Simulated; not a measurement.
# How long does r²SCAN take for Cs2TiF6?

The system is a crystal of composition Cs2TiF6. A run at the r²SCAN level (9 atoms, 6×6×6 k mesh) finished in 21 s, on 2 threads of an Arm Neoverse V1.

Cell: 9 atoms, space group P-3m1, edges of 6.205, 6.205 and 4.974 Å, angles of 90°, 90° and 120°, 18.43 Å³ per atom. Single points with forces, stress and bands on a path, run with an electronic-structure code. Settings: a 6×6×6 k mesh; no spin polarisation. Each run used 2 threads of an Arm Neoverse V1.
- PBE (plane waves to 420 eV with PAW): 9.2 s; gap 5.08 eV, pressure 2.7 GPa, largest force 0.286 eV/Å
- r²SCAN (plane waves to 500 eV with PAW): 21 s; gap 5.56 eV, pressure 0.0 GPa, largest force 0.001 eV/Å

No ratio is drawn from the two times, since the runs differ in settings.

The r²SCAN run was launched with `dft run input.yaml --threads 2 --pin off --max-ram 3686MiB --backend cpu --events-out ev --progress --plain --runs-dir out`.

Each time is the wall time of a single run on a shared host, where other jobs can slow it. The program was a development build of December 2026, and later builds may differ in speed. Gaps are read on the k mesh, which can miss the band edges. The results hold for the settings shown, and need not be converged.
